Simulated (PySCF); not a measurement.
C6H10O3: results and run times by method

C6H10O3 (SMILES C=CCOC(=O)C(C)O) has 19 atoms, and is taken here as neutral and with spin multiplicity 1. A run at the BHandHLYP/ma-def2-SVP level (212 basis functions) finished in 13 s in PySCF, on 1 thread of an Arm Neoverse V1. Every run below took under a minute.

Neighbour distances: C–O 1.21 to 1.44 Å, C–C 1.33 to 1.52 Å, O–H 0.97 Å, C–H 1.09 to 1.11 Å. Single points, computed with PySCF 2.14.0 (with in-house routines). Settings: density fitting. Hardware for each run: 1 thread of an Arm Neoverse V1.

Method        Basis                        Energy (hartree)  HOMO–LUMO gap (eV)  Dipole (D)  Wall time  Notes
LDA           6-311+G** (258 functions)    −456.68368        4.69                3.22        51 s
BHandHLYP     ma-def2-SVP (212 functions)  −459.73818        9.64                4.05        13 s       continuum solvent, dimethylsulfoxide
ωB97X-D3(BJ)  ma-def2-SVP (212 functions)  −460.15607        12.07               3.28        16 s

No ratio to LDA/6-311+G** is drawn for BHandHLYP/ma-def2-SVP or ωB97X-D3(BJ)/ma-def2-SVP, since the runs differ in settings.

Each time is the wall time of a single run on a host shared with other jobs, which makes it rough. The results hold for the settings shown, and need not be converged.
